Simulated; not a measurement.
# Timings for CH8FNSi2: r²SCAN and PBE0

CH8FNSi2 (SMILES N[SiH](F)C[SiH3]) has 13 atoms, and is taken here as neutral and with spin multiplicity 3, which need not be its ground state. A run at the PBE0/def2-SVPD level (175 basis functions) finished in 17 s, on 2 threads of an Intel Xeon at 2.7 GHz. Every run below took under a minute.

Neighbour distances include: Si–F 1.64 Å, Si–N 1.72 Å, Si–C 1.87 to 1.89 Å, Si–H 1.49 to 1.50 Å. Single point, computed with an electronic-structure code. Settings: def2-SVPD (175 functions); unrestricted. PBE0 took 17 s on 2 threads of an Intel Xeon at 2.7 GHz. Result: energy −775.59293 hartree.

Another geometry was used too. Neighbour distances include: Si–F 1.61 Å, Si–N 1.71 Å, Si–C 1.89 to 1.90 Å, Si–H 1.46 to 1.47 Å. Single point, computed with an electronic-structure code. Settings: def2-SVP (118 functions); unrestricted; no search from other starts. r²SCAN-D4 took 6.3 s on 2 threads of an Intel Xeon at 2.7 GHz. Result: energy −775.86831 hartree.

The PBE0/def2-SVPD run was launched with `dft run input.yaml --threads 2 --pin off --max-ram 4350MiB --events-out events.jsonl --progress --plain --runs-dir runs`.

Each time is the wall time of a single run on a shared host, where other jobs can slow it. The times of the program are those of a development build of December 2026. Unless noted, its times include a search for a lower state from other starts. The results hold for the settings shown, and need not be converged.
